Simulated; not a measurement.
# What HF and r²SCAN cost for C2BSe

C2BSe (SMILES [C+]#[B-][C]=[Se]) has 4 atoms, and is taken here as neutral and with spin multiplicity 2. A run at the r²SCAN-D4/def2-SVP level (74 basis functions) took 3.6 s, on 1 thread of an Arm Neoverse V1.

Neighbour distances: C–Se 1.68 Å, B–C 1.35 to 1.41 Å. Single points, computed with an electronic-structure code. Settings: unrestricted. Each run used 1 thread of an Arm Neoverse V1.
- r²SCAN-D4 (def2-SVP, 74 functions; no search from other starts): 3.6 s; energy −2501.94816 hartree
- HF (STO-3G, 33 functions): 5.4 s; energy −2472.51379 hartree

No cost ratio is given, since the runs differ in settings. ⟨S²⟩ of the unrestricted determinant reaches 2.21, against 0.75 for a pure spin state.

The r²SCAN-D4/def2-SVP run was launched with `dft run input.yaml --threads 1 --pin off --max-ram 2610MiB --events-out events.jsonl --progress --plain --runs-dir runs`.

Times are wall-clock times, each measured once on a shared host, where other jobs can slow it. The program was a development build of December 2026, and later builds may differ in speed. Unless noted, its times include a search for a lower state from other starts. The results hold for the settings shown, and need not be converged.
